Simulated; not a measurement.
# The cost of calculations on CH4Al2S

CH4Al2S (SMILES [CH3][Al]1[AlH][S]1) has 8 atoms, and is taken here as neutral and with spin multiplicity 1. A run at the CCSD(T)/def2-TZVPP level (213 basis functions) took 70 s, on 2 threads of an Arm Neoverse V1.

Neighbour distances include: Al–S 2.22 Å, Al–Al 2.39 Å, Al–C 1.94 Å, Al–H 1.58 Å. Single points, computed with an electronic-structure code. Settings: def2-TZVPP (213 functions). Each run used 2 threads of an Arm Neoverse V1.

| Method | Energy (hartree) | Correlation energy (hartree) | HOMO–LUMO gap (eV) | Wall time | Notes |
| --- | --- | --- | --- | --- | --- |
| PBE-D4 | −923.16842 | – | – | 3.1 s |  |
| r²SCAN-D4 | −923.55997 | – | – | 7.0 s |  |
| B3LYP-D4 | −923.73638 | – | – | 5.0 s |  |
| PBE0-D4 | −923.25248 | – | 3.97 | 8.0 s |  |
| ωB97M-V | −923.58144 | – | – | 14 s |  |
| CCSD(T) | −922.22398 | −0.56320 | – | 70 s | 16 frozen orbitals |

At the same numerical settings on the same kind of machine, r²SCAN-D4 took about 2.3 times as long as PBE-D4, ωB97M-V about 4.5 times and CCSD(T) about 23 times.

The CCSD(T) run was launched with `dft run in.yaml --threads 2 --pin off --events-out ev --progress --plain --max-ram 4352MiB`.

Times are wall-clock times, each measured once on a host shared with other jobs, which makes it rough. The times of the program are those of a development build of December 2026. Unless noted, its times include a search for a lower state from other starts. The results hold for the settings shown, and need not be converged.
